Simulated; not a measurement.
# Al2H4Se at 6 levels of theory: results, times and hardware

Al2H4Se has 7 atoms, and is taken here as neutral and with spin multiplicity 1. A run at the CCSD(T)/def2-TZVPP level (188 basis functions) needed 49 s, on 2 threads of an Arm Neoverse V1. Every run below took under a minute.

Neighbour distances: Al–Se 2.47 to 2.68 Å, Se–H 1.47 Å, Al–H 1.58 to 1.87 Å. Single points, computed with an electronic-structure code. Settings: def2-TZVPP (188 functions). Each run used 2 threads of an Arm Neoverse V1.

| Method | Energy (hartree) | Correlation energy (hartree) | HOMO–LUMO gap (eV) | Wall time | Notes |
| --- | --- | --- | --- | --- | --- |
| PBE-D4 | −2888.21788 | – | – | 2.5 s |  |
| r²SCAN-D4 | −2888.78404 | – | – | 5.5 s |  |
| B3LYP-D4 | −2888.95138 | – | – | 3.4 s |  |
| PBE0-D4 | −2888.34271 | – | 4.21 | 3.6 s |  |
| ωB97M-V | −2888.67542 | – | – | 12 s |  |
| CCSD(T) | −2886.54189 | −0.49637 | – | 49 s | 19 frozen orbitals |

At the same numerical settings on the same kind of machine, r²SCAN-D4 took about 2.2 times as long as PBE-D4, ωB97M-V about 4.6 times and CCSD(T) about 20 times.

The CCSD(T) run was launched with `dft run in.yaml --threads 2 --pin off --events-out ev --progress --plain --max-ram 4352MiB`.

Each time is the wall time of a single run on a host shared with other jobs, which makes it rough. The times of the program are those of a development build of December 2026. Unless noted, its times include a search for a lower state from other starts. The results hold for the settings shown, and need not be converged.
